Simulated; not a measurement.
# NSO3F3: results and run times by method

NSO3F3 has 8 atoms, and is taken here as neutral and with spin multiplicity 1. A run at the BHLYP-D3(BJ)/aug-pcseg-1 level (188 basis functions) needed 19 s, on 1 thread of an Intel Xeon at 2.5 GHz (Skylake/Cascade Lake). Every run below took under a minute.

Neighbour distances: S–F 1.67 to 1.72 Å, S–O 1.41 Å, N–O 1.13 Å. No bond of normal length joins SOF2, NO2 and F, which come within 1.66 Å. Single points, run with an electronic-structure code. Settings: aug-pcseg-1 (188 functions). Each one ran with 1 thread of an Intel Xeon at 2.5 GHz (Skylake/Cascade Lake).

| Method | Energy (hartree) | Wall time |
| --- | --- | --- |
| PBE | −977.17928 | 11 s |
| PBEsol | −974.76372 | 8.1 s |
| B97M-V | −977.51986 | 41 s |
| BHLYP-D3(BJ) | −977.53875 | 19 s |
| r²SCAN50 | −977.30572 | 28 s |

With matching settings and hardware, B97M-V took about 3.8 times as long as PBE, and r²SCAN50 about 2.6 times.

The BHLYP-D3(BJ) run was launched with `dft run molecule.yaml --threads 1 --pin off --max-ram 2610MiB --events-out events.jsonl --progress --plain --runs-dir runs`.

Times are wall-clock times, each measured once on a shared host, where other jobs can slow it. The times of the program are those of a development build of December 2026. Unless noted, its times include a search for a lower state from other starts. Results belong to these settings; their convergence is not shown here.
